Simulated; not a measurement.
# How long does CCSD(T) take for CH3ClGa?

CH3ClGa has 6 atoms, and is taken here with a charge of +1 and with spin multiplicity 1. A run at the CCSD(T)/def2-TZVPP level (163 basis functions) finished in 38 s, on 2 threads of an Arm Neoverse V1.

Neighbour distances: Ga–C 1.98 Å, C–Cl 1.59 Å, Ga–H 1.54 Å, Cl–H 1.37 Å. Single points, run with an electronic-structure code. Settings: def2-TZVPP (163 functions). Each one ran with 2 threads of an Arm Neoverse V1.

| Method | Energy (hartree) | Correlation energy (hartree) | HOMO–LUMO gap (eV) | Wall time | Notes |
| --- | --- | --- | --- | --- | --- |
| PBE-D4 | −2423.97010 | – | – | 1.7 s |  |
| r²SCAN-D4 | −2424.42962 | – | – | 4.0 s |  |
| B3LYP-D4 | −2424.56869 | – | – | 2.8 s |  |
| PBE0-D4 | −2424.04021 | – | 3.58 | 2.7 s |  |
| ωB97M-V | −2424.34045 | – | – | 8.5 s |  |
| CCSD(T) | −2422.52526 | −0.61465 | – | 38 s | 15 frozen orbitals |

At the same numerical settings on the same kind of machine, r²SCAN-D4 took about 2.4 times as long as PBE-D4, ωB97M-V about 5.0 times and CCSD(T) about 22 times.

The CCSD(T) run was launched with `dft run in.yaml --threads 2 --pin off --events-out ev --progress --plain --max-ram 4352MiB`.

Times are wall-clock times, each measured once on a host shared with other jobs, which makes it rough. The program was a development build of December 2026, and later builds may differ in speed. Unless noted, its times include a search for a lower state from other starts. The results hold for the settings shown, and need not be converged.
